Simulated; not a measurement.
# What r²SCAN and PBE0 cost for C4H11In

C4H11In (SMILES CC[CH2][InH][CH3]) has 16 atoms, and is taken here as neutral and with spin multiplicity 3, which need not be its ground state. A run at the PBE0/def2-SVPD level (200 basis functions) finished in 28 s, on 2 threads of an Arm Neoverse V1. Every run below took under a minute.

Neighbour distances: In–C 2.17 to 2.18 Å, C–C 1.52 Å, In–H 1.75 Å, C–H 1.10 to 1.11 Å. Single point, computed with an electronic-structure code. Settings: def2-SVPD (200 functions); unrestricted; core potential. PBE0 took 28 s on 2 threads of an Arm Neoverse V1. Result: energy −348.68903 hartree.

Another geometry was used too. Neighbour distances: In–C 2.24 to 2.26 Å, C–C 1.52 Å, In–H 1.77 Å, C–H 1.09 to 1.10 Å. Single point, computed with an electronic-structure code. Settings: def2-SVP (137 functions); unrestricted; no search from other starts; core potential. r²SCAN-D4 took 7.2 s on 2 threads of an Arm Neoverse V1. Result: energy −348.85195 hartree.

The PBE0/def2-SVPD run was launched with `dft run input.yaml --threads 2 --pin off --max-ram 6090MiB --events-out events.jsonl --progress --plain --runs-dir runs`.

Each time is the wall time of a single run on a host shared with other jobs, which makes it rough. The times of the program are those of a development build of December 2026. Unless noted, its times include a search for a lower state from other starts. The results hold for the settings shown, and need not be converged.
